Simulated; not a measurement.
# CH4Si2: results and run times by method

CH4Si2 (SMILES [CH2][SiH]=[SiH+]) has 7 atoms, and is taken here with a charge of +1 and with spin multiplicity 2. A run at the r²SCAN-D4/def2-SVP level (70 basis functions) finished in 0.99 s, on 2 threads of an Intel Xeon 6975P-C (Granite Rapids).

Neighbour distances: Si–Si 2.33 Å, Si–C 1.79 Å, Si–H 1.47 to 1.48 Å, C–H 1.08 Å. Single points, run with an electronic-structure code. Settings: unrestricted. Hardware for each run: 2 threads of an Intel Xeon 6975P-C (Granite Rapids).
- r²SCAN-D4 (def2-SVP, 70 functions; no search from other starts): 0.99 s; energy −618.76825 hartree
- HF (STO-3G, 27 functions): 0.32 s; energy −610.63027 hartree

No ratio is drawn from the two times, since the runs differ in settings. ⟨S²⟩ of the unrestricted determinant reaches 1.50, against 0.75 for a pure spin state.

The r²SCAN-D4/def2-SVP run was launched with `dft run input.yaml --threads 2 --pin off --max-ram 4350MiB --events-out events.jsonl --progress --plain --runs-dir runs`.

Times are wall-clock times, each measured once on a host shared with other jobs, which makes it rough. The times of the program are those of a development build of December 2026. Unless noted, its times include a search for a lower state from other starts. The results hold for the settings shown, and need not be converged.
